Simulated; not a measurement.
# What PBE and MP2 cost for Ga4P4

Ga4P4 has 8 atoms, and is taken here as neutral and with spin multiplicity 1. A run at the MP2/def2-SVP level (200 basis functions) needed 11 s, on 4 threads of an Arm Neoverse V2, building on an earlier run. Every run below took under a minute.

Neighbour distances: Ga–P 2.20 to 2.78 Å, P–P 2.30 to 2.32 Å. Single points, computed with an electronic-structure code. Settings: no search from other starts; started from an earlier run. Each run used 4 threads of an Arm Neoverse V2.
- BLYP-D4 (def2-TZVP, 340 functions): 12 s; energy −9065.36226 hartree, HOMO–LUMO gap 1.23 eV
- PBE-D4 (def2-TZVP, 340 functions; also forces): 13 s; energy −9063.28546 hartree, HOMO–LUMO gap 1.24 eV, dipole 1.89 D
- r²SCAN-D4 (def2-TZVP, 340 functions): 29 s; energy −9064.87460 hartree, HOMO–LUMO gap 1.45 eV
- PBE0-D4 (def2-TZVP, 340 functions): 34 s; energy −9063.51901 hartree, HOMO–LUMO gap 2.63 eV
- MP2 (def2-SVP, 200 functions; 56 frozen orbitals): 11 s; energy −9055.87033 hartree, correlation energy −1.28850 hartree

No ratio to PBE-D4/def2-TZVP is drawn for r²SCAN-D4/def2-TZVP, PBE0-D4/def2-TZVP or MP2/def2-SVP, since the runs differ in settings.

The MP2/def2-SVP run was launched with `dft run in.yaml --threads 4 --pin off --events-out ev --progress --plain --max-ram 4787MiB`.

Each time is the wall time of a single run on a host shared with other jobs, which makes it rough. The program was a development build of December 2026, and later builds may differ in speed. Results belong to these settings; their convergence is not shown here.
